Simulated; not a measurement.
# CH4CuGaSi at 2 levels of theory: results, times and hardware

CH4CuGaSi has 8 atoms, and is taken here as neutral and with spin multiplicity 3, which need not be its ground state. A run at the PBE0/def2-TZVPD level (218 basis functions) took 16 s, on 2 threads of an Intel Xeon 6975P-C (Granite Rapids).

Neighbour distances include: Cu–Ga 2.70 Å, Ga–Si 2.91 Å, Cu–Si 2.47 Å, Cu–C 2.06 Å. Single point, run with an electronic-structure code. Settings: def2-TZVPD (218 functions); unrestricted. PBE0 took 16 s on 2 threads of an Intel Xeon 6975P-C (Granite Rapids). Result: energy −3894.65059 hartree.

Another geometry was used too. Neighbour distances include: Cu–Ga 2.80 Å, Ga–Si 2.64 Å, Cu–Si 2.92 Å, Cu–C 1.99 Å. Single point, computed with an electronic-structure code. Settings: def2-SVP (115 functions); unrestricted; no search from other starts. r²SCAN-D4 took 3.0 s on 2 threads of an Intel Xeon 6975P-C (Granite Rapids). Result: energy −3894.58963 hartree.

The PBE0/def2-TZVPD run was launched with `dft run input.yaml --threads 2 --pin off --max-ram 4350MiB --events-out events.jsonl --progress --plain --runs-dir runs`.

Each time is the wall time of a single run on a shared host, where other jobs can slow it. The program was a development build of December 2026, and later builds may differ in speed. Unless noted, its times include a search for a lower state from other starts. The results hold for the settings shown, and need not be converged.
